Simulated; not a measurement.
# What r²SCAN and CCSD(T) cost for C3HBrFNS

C3HBrFNS (SMILES Fc1ncc(Br)s1) has 8 atoms, and is taken here as neutral and with spin multiplicity 1. A run at the CCSD(T)/def2-SVP level (125 basis functions) needed 41 s, on 2 threads of an Arm Neoverse V1. Every run below took under a minute.

Neighbour distances include: C–Br 1.86 Å, C–S 1.75 Å, C–F 1.32 Å, C–N 1.28 to 1.37 Å. Single points, run with an electronic-structure code. Each run used 2 threads of an Arm Neoverse V1.
- MP2 (def2-TZVPP, 259 functions; 19 frozen orbitals): 14 s; energy −3239.45509 hartree, correlation energy −1.35554 hartree
- CCSD(T) (def2-SVP, 125 functions; 19 frozen orbitals): 41 s; energy −3238.47152 hartree, correlation energy −1.14939 hartree

No ratio is drawn from the two times, since the runs differ in settings.

Another geometry was used too. Neighbour distances include: C–Br 1.87 Å, C–S 1.74 to 1.75 Å, C–F 1.31 Å, C–N 1.28 to 1.35 Å. Single point, computed with an electronic-structure code. Settings: def2-SVP (125 functions); no search from other starts. r²SCAN-D4 took 3.9 s on 2 threads of an Arm Neoverse V1. Result: energy −3241.03250 hartree, HOMO–LUMO gap 4.44 eV.

The CCSD(T)/def2-SVP run was launched with `dft run input.yaml --threads 2 --pin off --max-ram 5220MiB --events-out events.jsonl --progress --plain --runs-dir runs`.

Times are wall-clock times, each measured once on a host shared with other jobs, which makes it rough. The program was a development build of December 2026, and later builds may differ in speed. Unless noted, its times include a search for a lower state from other starts. Results belong to these settings; their convergence is not shown here.
